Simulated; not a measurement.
# Timings for C2H2FO3: PBE, B3LYP and more

C2H2FO3 (SMILES O=C([O-])O.[CH]F) has 8 atoms, and is taken here with a charge of −1 and with spin multiplicity 1. A run at the B3LYP-D3(BJ)/def2-TZVP level (198 basis functions) needed 16 s, on 1 thread of an Intel Xeon at 2.5 GHz (Skylake/Cascade Lake).

Neighbour distances: C–F 1.32 Å, C–O 1.23 to 1.43 Å, O–H 0.96 Å, C–H 1.07 Å. No bond of normal length joins CHF and CHO3, which come within 2.53 Å. Single points, computed with an electronic-structure code. Each run used 1 thread of an Intel Xeon at 2.5 GHz (Skylake/Cascade Lake).

| Method | Basis | Energy (hartree) | Wall time |
| --- | --- | --- | --- |
| PBE | def2-TZVP (198 functions) | −402.60590 | 21 s |
| SVWN5 | def2-TZVP (198 functions) | −400.09893 | 12 s |
| B97M-V | aug-cc-pVDZ (156 functions) | −402.81016 | 41 s |
| B3LYP-D3(BJ) | def2-TZVP (198 functions) | −403.03012 | 16 s |
| LC-ωPBE | def2-TZVP (198 functions) | −402.77401 | 8.4 s |
| r²SCAN0-D4 | def2-TZVP (198 functions) | −402.75745 | 14 s |

No ratio to PBE/def2-TZVP is drawn for the higher levels, because of different settings or searches for a lower state.

The B3LYP-D3(BJ)/def2-TZVP run was launched with `dft run job.yaml --threads 1 --pin off --max-ram 2610MiB --events-out events.jsonl --progress --plain --runs-dir runs`.

Times are wall-clock times, each measured once on a shared host, where other jobs can slow it. The program was a development build of December 2026, and later builds may differ in speed. Unless noted, its times include a search for a lower state from other starts. Results belong to these settings; their convergence is not shown here.
